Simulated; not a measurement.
# What PBE and PBE0 cost for C6H11BrN2

C6H11BrN2 has 20 atoms, and is taken here with a charge of −1 and with spin multiplicity 2. A run at the PBE0-D4/def2-TZVP level (362 basis functions) took 61 s, on 4 threads of an Arm Neoverse V2. Every run below took under five minutes.

Neighbour distances: C–N 1.35 to 1.46 Å, C–C 1.36 to 1.52 Å, C–H 1.08 to 1.11 Å. No bond of normal length joins C6H11N2 and Br, which come within 2.72 Å. Single points, run with an electronic-structure code. Settings: def2-TZVP (362 functions); unrestricted; no search from other starts. Each one ran with 4 threads of an Arm Neoverse V2.
- PBE-D4 (started from an earlier run): 18 s; energy −2918.19991 hartree
- B97M-V (started from an earlier run): 58 s; energy −2918.53074 hartree
- PBE0-D4: 61 s; energy −2918.31815 hartree

No ratio to PBE-D4 is drawn for B97M-V or PBE0-D4, because of different settings or a start from an earlier run. The highest filled level lies above zero in at least one run, where the extra charge is then held only by the finite basis.

The PBE0-D4 run was launched with `dft run in.yaml --threads 4 --pin off --events-out ev --progress --plain --max-ram 6963MiB`.

Each time is the wall time of a single run on a host shared with other jobs, which makes it rough. The times of the program are those of a development build of December 2026. Results belong to these settings; their convergence is not shown here.
